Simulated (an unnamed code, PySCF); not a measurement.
C4H11B2N: results and run times by method

C4H11B2N (SMILES BNB(C)C1CC1) has 18 atoms, and is taken here as neutral and with spin multiplicity 1. An NMR calculation at the PBE0/pcSseg-1 level (174 basis functions) finished in 18 s in PySCF, on 1 thread of an Arm Neoverse V2.

Neighbour distances include: B–N 1.40 to 1.43 Å, C–C 1.48 to 1.52 Å, B–C 1.56 to 1.59 Å, N–H 1.01 Å. NMR calculations, computed with PySCF 2.14.0 (with in-house routines). Settings: density fitting. Each run used 1 thread of an Arm Neoverse V2.

Method  Basis                      Mean C shielding (ppm)  Mean H shielding (ppm)  HOMO–LUMO gap (eV)  Wall time  Notes
BLYP    def2-SVPD (228 functions)  181.1                   29.76                   5.12                21 s       continuum solvent, chloroform
PBE0    pcSseg-1 (174 functions)   180.0                   29.67                   7.42                18 s       also field gradients

No cost ratio is given, since the runs differ in settings.

Another geometry was used too. Neighbour distances include: C–C 1.48 to 1.52 Å, B–N 1.40 to 1.43 Å, B–C 1.56 to 1.59 Å, N–H 1.01 Å. Single point, run with the unnamed code. Settings: def2-SVP (153 functions); no search from other starts. r²SCAN-D4 result: energy −263.18746 hartree.

The r²SCAN-D4/def2-SVP run was launched with:
    dft run input.yaml --threads 4 --pin off --max-ram 7830MiB --events-out events.jsonl --progress --plain --runs-dir runs

Times are wall-clock times, each measured once on a shared host, where other jobs can slow it. The results hold for the settings shown, and need not be converged.
